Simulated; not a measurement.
How long does CCSD(T) take for CH3BCu?

CH3BCu has 6 atoms, and is taken here with a charge of +1 and with spin multiplicity 1. A run at the CCSD(T)/def2-TZVP level (125 basis functions) finished in 23 s, on 2 threads of an Arm Neoverse V1. Every run below took under a minute.

Neighbour distances include: Cu–C 2.03 Å, Cu–B 2.34 Å, B–C 1.41 Å, C–H 1.09 Å. Single points, computed with an electronic-structure code. Each one ran with 2 threads of an Arm Neoverse V1.

Method   Basis                       Energy (hartree)  Correlation energy (hartree)  HOMO–LUMO gap (eV)  Wall time  Notes
PBE0     def2-TZVPD (149 functions)  −1704.66867       –                             6.02                3.3 s      also forces
CCSD(T)  def2-TZVP (125 functions)   −1703.85318       −0.86676                      –                   23 s       7 frozen orbitals

No cost ratio is given, since the runs differ in settings.

Another geometry was used too. Neighbour distances include: Cu–C 2.03 Å, Cu–B 2.09 Å, B–C 1.41 Å, C–H 1.09 Å. Single point, computed with an electronic-structure code. Settings: def2-SVP (74 functions); no search from other starts. r²SCAN-D4 took 1.4 s on 2 threads of an Arm Neoverse V1. Result: energy −1704.62863 hartree.

The CCSD(T)/def2-TZVP run was launched with:
    dft run input.yaml --threads 2 --pin off --max-ram 4350MiB --events-out events.jsonl --progress --plain --runs-dir runs

Each time is the wall time of a single run on a shared host, where other jobs can slow it. The program was a development build of December 2026, and later builds may differ in speed. Unless noted, its times include a search for a lower state from other starts. The results hold for the settings shown, and need not be converged.
